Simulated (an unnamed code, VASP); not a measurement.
# What PBE and r²SCAN cost for Mg5Rh2

The system is a periodic cell of composition Mg5Rh2. A run at the r²SCAN level (28 atoms, 5×5×4 k mesh) took 6.3 min in VASP, on one NVIDIA H100 GPU and 4 MPI ranks on an AMD EPYC 7R13 (Zen 3).

Cell: 28 atoms, space group P6_3/mmc, edges of 8.536, 8.536 and 8.025 Å, angles of 90°, 90° and 120°, 18.09 Å³ per atom. Single point with forces, stress and field gradients, run with VASP 6.6.1. Settings: plane waves to 580 eV with PAW (Mg, Rh_pv); a 5×5×4 k mesh; no spin polarisation. r²SCAN took 6.3 min on one NVIDIA H100 GPU and 4 MPI ranks on an AMD EPYC 7R13 (Zen 3). Result: no gap, pressure −0.4 GPa, largest force 0.049 eV/Å.

The time of r²SCAN includes a first step with PBE, which took 2.8 min. A busy host probably lengthened the run of r²SCAN.

Starting cell: 28 atoms, space group P6_3/mmc, edges of 8.515, 8.515 and 8.038 Å, angles of 90°, 90° and 120°, 18.03 Å³ per atom. Relaxation of cell and atoms, run with the unnamed code. Settings: plane waves to 420 eV with PAW; a 6×6×6 k mesh; no spin polarisation; PBE. Result: relaxed volume 18.51 Å³/atom, no gap.

Each step of the r²SCAN run was launched with `mpirun -np 4 vasp_std > vasp.out`.

Times are wall-clock times, each measured once on a host shared with other jobs, which makes it rough. Other jobs may have used the GPU too. The unnamed code was a development build of December 2026. The results hold for the settings shown, and need not be converged.
